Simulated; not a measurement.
# Timings for SnSi2H2Cl: HF and r²SCAN

SnSi2H2Cl has 6 atoms, and is taken here with a charge of +1 and with spin multiplicity 1. A run at the r²SCAN-D4/def2-SVP level (90 basis functions) finished in 3.3 s, on 1 thread of an Arm Neoverse V2. Every run below took under ten seconds.

Neighbour distances include: Sn–Cl 2.53 Å, Sn–Si 2.70 Å, Si–Cl 2.39 Å, Si–Si 2.31 Å. Single points, computed with an electronic-structure code. Each one ran with 1 thread of an Arm Neoverse V2.
- r²SCAN-D4 (def2-SVP, 90 functions; no search from other starts; core potential): 3.3 s; energy −1254.09742 hartree, HOMO–LUMO gap 2.32 eV
- HF (STO-3G, 56 functions): 0.95 s; energy −6990.04770 hartree

No cost ratio is given, since the runs differ in settings.

The r²SCAN-D4/def2-SVP run was launched with `dft run input.yaml --threads 1 --pin off --max-ram 2610MiB --events-out events.jsonl --progress --plain --runs-dir runs`.

Each time is the wall time of a single run on a host shared with other jobs, which makes it rough. The times of the program are those of a development build of December 2026. Unless noted, its times include a search for a lower state from other starts. Results belong to these settings; their convergence is not shown here.
